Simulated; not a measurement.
# How long does CCSDTQ take for GaSiH2?

GaSiH2 has 4 atoms, and is taken here as neutral and with spin multiplicity 2. A run at the CCSDTQ/cc-pVDZ level (55 basis functions) finished in 22 s, on one NVIDIA H100 GPU and 2 threads of an AMD EPYC 7R13 (Zen 3).

Neighbour distances: Ga–Si 2.40 Å, Ga–H 1.56 Å. Single points, run with an electronic-structure code. Settings: cc-pVDZ (55 functions).

| Method | Energy (hartree) | Correlation energy (hartree) | Wall time | Hardware | Notes |
| --- | --- | --- | --- | --- | --- |
| BLYP | −2215.47395 | – | 9.0 s | 1 thread, AMD EPYC 7R13 (Zen 3) | unrestricted |
| PBE | −2214.96227 | – | 10 s | 1 thread, AMD EPYC 7R13 (Zen 3) | unrestricted |
| r²SCAN | −2215.36367 | – | 23 s | 1 thread, AMD EPYC 7R13 (Zen 3) | unrestricted |
| HF | −2213.22790 | – | 3.4 s | 1 thread, AMD EPYC 7R13 (Zen 3) | unrestricted |
| B3LYP | −2215.48047 | – | 3.0 s | 1 thread, AMD EPYC 7R13 (Zen 3) | unrestricted |
| PBE0 | −2215.03124 | – | 6.0 s | 1 thread, AMD EPYC 7R13 (Zen 3) | unrestricted |
| ωB97M-V | −2215.27733 | – | 9.5 s | 1 thread, AMD EPYC 7R13 (Zen 3) | unrestricted |
| B2PLYP | −2214.85821 | – | 7.5 s | 1 thread, AMD EPYC 7R13 (Zen 3) | 19 frozen orbitals; unrestricted |
| RPA@PBE | −2213.47197 | −0.28172 | 14 s | 1 thread, AMD EPYC 7R13 (Zen 3) | 19 frozen orbitals; unrestricted |
| CCSD(T) | −2213.38894 | −0.16103 | 28 s | 1 thread, AMD EPYC 7R13 (Zen 3) | 19 frozen orbitals; unrestricted |
| CCSDT(Q) | −2213.39071 | −0.16951 | 21 s | 1 thread, AMD EPYC 7R13 (Zen 3) | 19 frozen orbitals; restricted open-shell |
| CCSDTQ | −2213.39076 | −0.16956 | 22 s | 1 × NVIDIA H100 + 2 threads, AMD EPYC 7R13 (Zen 3) | 19 frozen orbitals; restricted open-shell |

No ratio to PBE is drawn for the higher levels, because of different hardware or settings or searches for a lower state. ⟨S²⟩ of the unrestricted determinant reaches 1.21, against 0.75 for a pure spin state. The T1 diagnostic reaches 0.093, so coupled cluster is less dependable here than usual.

Another geometry was used too. Neighbour distances: Ga–Si 2.40 Å, Ga–H 1.58 Å. Single points, computed with an electronic-structure code. Settings: cc-pVTZ (105 functions); unrestricted. Each one ran with one NVIDIA H100 GPU and 2 threads of an AMD EPYC 7R13 (Zen 3).

| Method | Energy (hartree) | Correlation energy (hartree) | Dipole (D) | Wall time | Notes |
| --- | --- | --- | --- | --- | --- |
| PBE | −2215.04392 | – | – | 17 s |  |
| r²SCAN | −2215.44735 | – | 0.42 | 20 s | also forces |
| PBE0 | −2215.11136 | – | 0.50 | 9.5 s | also forces |
| CCSD(T) | −2213.50149 | −0.19081 | – | 30 s | 19 frozen orbitals; also forces |

No ratio to PBE is drawn for r²SCAN, PBE0 or CCSD(T), since the runs differ in settings. ⟨S²⟩ of the unrestricted determinant reaches 1.22, against 0.75 for a pure spin state. The T1 diagnostic reaches 0.092, so coupled cluster is less dependable here than usual. A busy host probably lengthened the runs of PBE, r²SCAN and PBE0.

The CCSDTQ/cc-pVDZ run was launched with `dft run in.yaml --threads 2 --pin off --events-out ev --progress --plain --max-ram 16896MiB --backend cuda --devices 0, --max-vram 18GiB`.

Times are wall-clock times, each measured once on a host shared with other jobs, which makes it rough. Other jobs may have used the GPU too. The times of the program are those of a development build of December 2026. Unless noted, its times include a search for a lower state from other starts. Results belong to these settings; their convergence is not shown here.
